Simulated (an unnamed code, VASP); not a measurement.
# RhAsBr6: results and run times by method

The system is a crystal of composition RhAsBr6. A relaxation of cell and atoms at the r²SCAN+rVV10 level (8 atoms, 4×4×4 k mesh) took 2.5 min in the unnamed code, on 4 threads of an Intel Xeon at 2.5 GHz (Skylake/Cascade Lake).

Starting cell: 8 atoms, space group R-3m, edges of 7.604 Å, angles of 112.3°, 37.19 Å³ per atom. Relaxation of cell and atoms, run with the unnamed code. Settings: plane waves to 500 eV with PAW; a 4×4×4 k mesh; no spin polarisation. r²SCAN+rVV10 took 2.5 min on 4 threads of an Intel Xeon at 2.5 GHz (Skylake/Cascade Lake). Result: relaxed volume 35.61 Å³/atom, gap 1.47 eV.

The cell is the same as at the start above. Single point with forces and stress, run with VASP 6.6.1. Settings: plane waves to 500 eV with PAW (As, Br, Rh_pv); a 4×4×4 k mesh; no spin polarisation; PBEsol. Result: gap 1.29 eV, pressure 0.0 GPa, largest force 0.016 eV/Å.

The r²SCAN+rVV10 run was launched with `dft run input.yaml --threads 4 --pin off --max-ram 4608MiB --backend cpu --events-out ev --progress --plain --runs-dir out`.

Times are wall-clock times, each measured once on a host shared with other jobs, which makes it rough. The times of the unnamed code are those of a development build of December 2026. Gaps are read on the k mesh, which can miss the band edges. Results belong to these settings; their convergence is not shown here.
